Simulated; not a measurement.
# AlBSiH5 at 2 levels of theory: results, times and hardware

AlBSiH5 has 8 atoms, and is taken here as neutral and with spin multiplicity 2. A run at the r²SCAN-D4/def2-SVP level (75 basis functions) took 2.2 s, on 1 thread of an Intel Xeon 6975P-C (Granite Rapids). Every run below took under ten seconds.

Neighbour distances include: Al–Si 2.50 Å, B–Si 1.89 Å, Al–B 2.12 Å, Al–H 1.58 to 1.60 Å. No bond of normal length joins AlBSiH3, H and H, which come within 0.82 Å. Single points, run with an electronic-structure code. Settings: unrestricted. Each run used 1 thread of an Intel Xeon 6975P-C (Granite Rapids).
- r²SCAN-D4 (def2-SVP, 75 functions; no search from other starts): 2.2 s; energy −559.34276 hartree
- HF (STO-3G, 28 functions): 0.24 s; energy −551.66122 hartree

No cost ratio is given, since the runs differ in settings.

The r²SCAN-D4/def2-SVP run was launched with `dft run input.yaml --threads 1 --pin off --max-ram 2610MiB --events-out events.jsonl --progress --plain --runs-dir runs`.

Times are wall-clock times, each measured once on a host shared with other jobs, which makes it rough. The times of the program are those of a development build of December 2026. Unless noted, its times include a search for a lower state from other starts. Results belong to these settings; their convergence is not shown here.
